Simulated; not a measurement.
# The cost of calculations on BSiH7SO

BSiH7SO has 11 atoms, and is taken here as neutral and with spin multiplicity 1. A run at the CCSD(T)/def2-TZVPP level (244 basis functions) took 62 s, on 3 threads of an Intel Xeon at 2.3 GHz. Every run below took under five minutes.

Neighbour distances include: Si–O 1.64 Å, B–O 1.37 Å, S–H 1.34 Å, Si–H 1.48 to 1.49 Å. No bond of normal length joins BSiH5O and H2S, which come within 2.60 Å. The geometry need not be a minimum. Single points, run with an electronic-structure code. Each run used 3 threads of an Intel Xeon at 2.3 GHz.

| Method | Basis | Energy (hartree) | Correlation energy (hartree) | HOMO–LUMO gap (eV) | Wall time | Notes |
| --- | --- | --- | --- | --- | --- | --- |
| BLYP-D4 | def2-TZVPP (244 functions) | −792.06193 | – | – | 2.5 s |  |
| PBE-D4 | def2-TZVPP (244 functions) | −791.63152 | – | – | 2.4 s |  |
| B97M-V | def2-TZVPP (244 functions) | −791.89983 | – | – | 8.5 s |  |
| r²SCAN-D4 | def2-TZVPP (244 functions) | −791.97681 | – | – | 3.6 s |  |
| HF | STO-3G (35 functions) | −781.10219 | – | – | 0.15 s |  |
| B3LYP-D4 | def2-TZVPP (244 functions) | −792.15676 | – | – | 3.2 s |  |
| PBE0-D4 | def2-TZVPP (244 functions) | −791.70635 | – | 7.96 | 3.6 s |  |
| ωB97M-V | def2-TZVPP (244 functions) | −791.99067 | – | – | 8.0 s |  |
| PBE-QIDH | def2-TZVPP (244 functions) | −791.52029 | – | – | 6.5 s | 12 frozen orbitals |
| MP2 | def2-QZVPP (464 functions) | −790.96451 | −0.71863 | – | 26 s | 12 frozen orbitals |
| RPA@PBE | def2-TZVPP (244 functions) | −791.33914 | −1.17650 | – | 6.0 s | 12 frozen orbitals |
| CCSD(T) | def2-TZVPP (244 functions) | −790.97035 | −0.75060 | – | 62 s | 12 frozen orbitals |

With matching settings and hardware, PBE-QIDH/def2-TZVPP took about 2.8 times as long as PBE-D4/def2-TZVPP, RPA@PBE/def2-TZVPP about 2.5 times and CCSD(T)/def2-TZVPP about 26 times. No ratio to PBE-D4/def2-TZVPP is drawn for MP2/def2-QZVPP, since the runs differ in settings.

The CCSD(T)/def2-TZVPP run was launched with `dft run in.yaml --threads 3 --pin off --events-out ev --progress --plain --max-ram 6092MiB`.

Each time is the wall time of a single run on a shared host, where other jobs can slow it. The times of the program are those of a development build of December 2026. Unless noted, its times include a search for a lower state from other starts. The results hold for the settings shown, and need not be converged.
